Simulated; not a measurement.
# What PBE and r²SCAN cost for Ca2LaTaO6

The system is a crystal of composition Ca2LaTaO6. A run at the r²SCAN level (20 atoms, 5×4×3 k mesh) needed 4.0 min, on 1 thread of an Arm Neoverse V1.

Cell: 20 atoms, space group Pc, edges of 5.665, 5.914 and 9.927 Å, angles of 90°, 124.6° and 90°, 13.69 Å³ per atom. Single points with forces, stress, populations and field gradients, computed with an electronic-structure code. Settings: a 5×4×3 k mesh; no spin polarisation. Hardware for each run: 1 thread of an Arm Neoverse V1.

| Method | Basis | Gap (eV) | Pressure (GPa) | Largest force (eV/Å) | Wall time |
| --- | --- | --- | --- | --- | --- |
| PBE | PAW, 420 eV | 4.08 | 2.7 | 0.202 | 1.9 min |
| r²SCAN | PAW, 500 eV | 4.56 | −0.6 | 0.098 | 4.0 min |

No ratio is drawn from the two times, since the runs differ in settings.

The r²SCAN run was launched with `dft run input.yaml --threads 1 --pin off --max-ram 2560MiB --backend cpu --events-out ev --progress --plain --runs-dir out`.

Each time is the wall time of a single run on a shared host, where other jobs can slow it. The times of the program are those of a development build of December 2026. Gaps are read on the k mesh, which can miss the band edges. The results hold for the settings shown, and need not be converged.
